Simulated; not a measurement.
How long does CCSD(T) take for SnSi2H7F?

SnSi2H7F (SMILES F[SiH2][SnH2][SiH3]) has 11 atoms, and is taken here as neutral and with spin multiplicity 1. A run at the CCSD(T)/def2-SVP level (111 basis functions) finished in 7.8 s, on 2 threads of an Intel Xeon 6975P-C (Granite Rapids). Every run below took under ten seconds.

Neighbour distances: Sn–Si 2.59 Å, Si–F 1.64 Å, Sn–H 1.72 Å, Si–H 1.49 Å. Single points, run with an electronic-structure code. Settings: core potential. Each run used 2 threads of an Intel Xeon 6975P-C (Granite Rapids).

Method   Basis                       Energy (hartree)  Correlation energy (hartree)  HOMO–LUMO gap (eV)  Dipole (D)  Wall time  Notes
PBE0     def2-TZVPD (245 functions)  −897.10657        –                             6.68                1.19        6.6 s      also forces
MP2      def2-TZVPP (263 functions)  −895.68454        −0.83692                      –                   –           5.4 s      15 frozen orbitals
CCSD(T)  def2-SVP (111 functions)    −895.07556        −0.57681                      –                   –           7.8 s      15 frozen orbitals

No ratio to PBE0/def2-TZVPD is drawn for MP2/def2-TZVPP or CCSD(T)/def2-SVP, since the runs differ in settings.

Another geometry was used too. Neighbour distances: Sn–Si 2.52 to 2.53 Å, Si–F 1.61 Å, Sn–H 1.69 Å, Si–H 1.45 to 1.46 Å. Single point, computed with an electronic-structure code. Settings: def2-SVP (111 functions); no search from other starts; core potential. r²SCAN-D4 took 1.1 s on 2 threads of an Intel Xeon 6975P-C (Granite Rapids). Result: energy −897.07773 hartree, HOMO–LUMO gap 5.64 eV.

The CCSD(T)/def2-SVP run was launched with:
    dft run input.yaml --threads 2 --pin off --max-ram 4350MiB --events-out events.jsonl --progress --plain --runs-dir runs

Times are wall-clock times, each measured once on a shared host, where other jobs can slow it. The program was a development build of December 2026, and later builds may differ in speed. Unless noted, its times include a search for a lower state from other starts. Results belong to these settings; their convergence is not shown here.
